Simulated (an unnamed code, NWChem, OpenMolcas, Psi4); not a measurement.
# BaS: results and run times by method

BaS (SMILES [S][Ba]) has 2 atoms, and is taken here as neutral and with spin multiplicity 3, which need not be its ground state. A run at the CCSD(T)/def2-TZVP level (77 basis functions) finished in 11 s in the unnamed code, on 1 thread of an Arm Neoverse V2.

Neighbour distances: Ba–S 2.51 Å. Single points, run with the unnamed code. Settings: def2-TZVP (77 functions); unrestricted; core potential. Each run used 1 thread of an Arm Neoverse V2.

| Method | Energy (hartree) | Correlation energy (hartree) | Wall time | Notes |
| --- | --- | --- | --- | --- |
| PBE | −423.50980 | – | 36 s |  |
| SVWN5 | −422.22460 | – | 10 s |  |
| r²SCAN | −423.64405 | – | 1.9 min |  |
| HF | −422.65790 | – | 3.3 s |  |
| B3LYP | −423.69191 | – | 24 s |  |
| HSE06 | −423.51334 | – | 42 s |  |
| PBE0 | −423.52172 | – | 18 s |  |
| B2PLYP | −423.44474 | – | 37 s | 5 frozen orbitals |
| MP2 | −422.95867 | −0.30077 | 4.2 s | 5 frozen orbitals |
| RPA@PBE | −423.16441 | −0.52874 | 53 s | 5 frozen orbitals |
| CCSD(T) | −423.00475 | −0.34685 | 11 s | 5 frozen orbitals |

No ratio to PBE is drawn for the higher levels, because of different settings or searches for a lower state. MP2 gives 87 % of the correlation energy of CCSD(T).

The geometry is the same as above. Single points, computed with Psi4 1.11. Settings: def2-TZVP (77 functions); unrestricted; core potential.

| Method | Energy (hartree) | Correlation energy (hartree) | Dipole (D) | Notes |
| --- | --- | --- | --- | --- |
| PBE | −423.50980 | – | 3.43 | also forces |
| r²SCAN | −423.64411 | – | 3.61 | also forces |
| HF | −422.65790 | – | 2.66 | also forces |
| HSE06 | −423.53937 | – | 3.61 |  |
| DSD-PBEP86 | −423.24357 | – | – | 5 frozen orbitals |
| MP2 | −422.95867 | −0.30077 | – | 5 frozen orbitals |
| MP3 | −422.99007 | −0.33218 | – | 5 frozen orbitals |
| CCSD(T) | −423.00475 | −0.34685 | – | 5 frozen orbitals |

MP2 gives 87 % of the correlation energy of CCSD(T).

The geometry is the same as above. Single points, computed with NWChem 7.3.0. Settings: def2-TZVP (77 functions); unrestricted; core potential.

| Method | Energy (hartree) | Correlation energy (hartree) | Dipole (D) | Notes |
| --- | --- | --- | --- | --- |
| revPBE | −423.63209 | – | 3.58 |  |
| r²SCAN | −423.64404 | – | – |  |
| HF | −422.65790 | – | 2.66 |  |
| PBE0 | −423.52172 | – | 3.45 |  |
| B2PLYP | −423.44474 | – | – | 5 frozen orbitals |
| MP2 | −422.95867 | −0.30077 | – | 5 frozen orbitals |
| MP3 | −422.98954 | −0.33164 | – | 5 frozen orbitals |
| CCSD(T) | −423.00475 | −0.34685 | – | 5 frozen orbitals |

MP2 gives 87 % of the correlation energy of CCSD(T).

The geometry is the same as above. Single points, run with OpenMolcas 26.06. Settings: def2-TZVP (77 functions); core potential. Hardware for each run: 1 thread of an Arm Neoverse V1.

| Method | Energy (hartree) | Dipole (D) | Notes |
| --- | --- | --- | --- |
| PBE | −423.50981 | 3.43 | unrestricted |
| r²SCAN | −423.64396 | 3.61 | unrestricted |
| HF | −422.65372 | 3.21 | unrestricted |
| PBE0 | −423.52172 | 3.45 | unrestricted |
| CCSD(T) | −422.99894 | – | 5 frozen orbitals; restricted open-shell |

The CCSD(T) (unnamed code) run was launched with `dft run job.yaml --threads 1 --pin off --max-ram 3480MiB --events-out events.jsonl --progress --plain --runs-dir runs`.

Each time is the wall time of a single run on a shared host, where other jobs can slow it. The unnamed code was a development build of December 2026, and later builds may differ in speed. Unless noted, its times include a search for a lower state from other starts. Results belong to these settings; their convergence is not shown here.
